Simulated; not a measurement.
Timings for Ta24N40H: LDA, HSE06 and more

The system is a supercell of composition Ta24N40H with a charge of −1 per cell. A run at the HSE06 level (65 atoms, 1×1×1 shifted k mesh) finished in 56 s, on one NVIDIA H100 GPU and 4 threads of an AMD EPYC 7R13 (Zen 3), building on an earlier run.

Cell: 65 atoms, edges of 7.755, 10.212 and 10.235 Å, angles of 90°, 12.47 Å³ per atom. Single points with forces, run with an electronic-structure code. Settings: a 1×1×1 shifted k mesh; spin-polarised; total moment held. Hardware for each run: one NVIDIA H100 GPU and 4 threads of an AMD EPYC 7R13 (Zen 3).

Method  Basis                         Gap (eV)  Largest force (eV/Å)  Net moment (μB)  Wall time  Notes
LDA     PAW (an earlier set), 420 eV  none      0.148                 2.00             7.8 s
r²SCAN  PAW (an earlier set), 500 eV  0.04      0.639                 2.00             13 s
HSE06   PAW (an earlier set), 420 eV  0.35      0.683                 2.00             56 s       started from an earlier run; also populations, field gradients and analysis of states

No ratio to LDA is drawn for r²SCAN or HSE06, since the runs differ in settings. HSE06 gives a gap of 0.35 eV where LDA gives none. At one k point in this cell, the results of HSE06 may be off.

Times are wall-clock times, each measured once on a host shared with other jobs, which makes it rough. Other jobs may have used the GPU too. The times of the program are those of a development build of December 2026. With spin, its times can include a search for a lower state. Gaps lie between the cell's highest filled and lowest empty level on the k mesh. The 1×1×1 mesh is coarse, and a denser one would cost more. Results belong to these settings; their convergence is not shown here.
